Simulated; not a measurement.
# What PBE0 and CCSD(T) cost for ZnBSnH3O

ZnBSnH3O has 7 atoms, and is taken here as neutral and with spin multiplicity 1. A run at the CCSD(T)/def2-SVP level (100 basis functions) needed 17 s, on 2 threads of an Arm Neoverse V1.

Neighbour distances include: Zn–Sn 3.23 Å, B–Sn 2.37 Å, Zn–O 2.20 Å, Zn–B 2.52 Å. Single points, computed with an electronic-structure code. Settings: core potential. Each one ran with 2 threads of an Arm Neoverse V1.

| Method | Basis | Energy (hartree) | Correlation energy (hartree) | HOMO–LUMO gap (eV) | Dipole (D) | Wall time | Notes |
| --- | --- | --- | --- | --- | --- | --- | --- |
| PBE0 | def2-TZVPD (211 functions) | −2095.27411 | – | 5.36 | 1.95 | 11 s | also forces |
| MP2 | def2-TZVPP (218 functions) | −2093.99971 | −1.49184 | – | – | 8.1 s | 11 frozen orbitals |
| CCSD(T) | def2-SVP (100 functions) | −2092.91306 | −0.77707 | – | – | 17 s | 11 frozen orbitals |

No ratio to PBE0/def2-TZVPD is drawn for MP2/def2-TZVPP or CCSD(T)/def2-SVP, since the runs differ in settings.

The CCSD(T)/def2-SVP run was launched with `dft run input.yaml --threads 2 --pin off --max-ram 4350MiB --events-out events.jsonl --progress --plain --runs-dir runs`.

Times are wall-clock times, each measured once on a host shared with other jobs, which makes it rough. The program was a development build of December 2026, and later builds may differ in speed. Unless noted, its times include a search for a lower state from other starts. The results hold for the settings shown, and need not be converged.
